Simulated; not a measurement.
What r²SCAN and PBE0 cost for CHFGaOS

CHFGaOS (SMILES [F][GaH][O]C#[S+]) has 6 atoms, and is taken here with a charge of +1 and with spin multiplicity 3, which need not be its ground state. A run at the PBE0/def2-TZVPD level (226 basis functions) took 48 s, on 1 thread of an AMD EPYC 9R45 (Zen 5).

Neighbour distances include: Ga–F 1.71 Å, Ga–O 2.00 Å, C–S 1.53 Å, C–O 1.20 Å. Single point, computed with an electronic-structure code. Settings: def2-TZVPD (226 functions); unrestricted. PBE0 took 48 s on 1 thread of an AMD EPYC 9R45 (Zen 5). Result: energy −2535.92272 hartree.

Another geometry was used too. Neighbour distances include: Ga–F 1.72 Å, Ga–O 2.01 Å, C–S 1.51 Å, C–O 1.20 Å. Single point, computed with an electronic-structure code. Settings: def2-SVP (97 functions); unrestricted; no search from other starts. r²SCAN-D4 took 7.8 s on 1 thread of an AMD EPYC 9R45 (Zen 5). Result: energy −2535.74897 hartree.

The PBE0/def2-TZVPD run was launched with:
    dft run input.yaml --threads 1 --pin off --max-ram 2610MiB --events-out events.jsonl --progress --plain --runs-dir runs

Times are wall-clock times, each measured once on a shared host, where other jobs can slow it. The program was a development build of December 2026, and later builds may differ in speed. Unless noted, its times include a search for a lower state from other starts. Results belong to these settings; their convergence is not shown here.
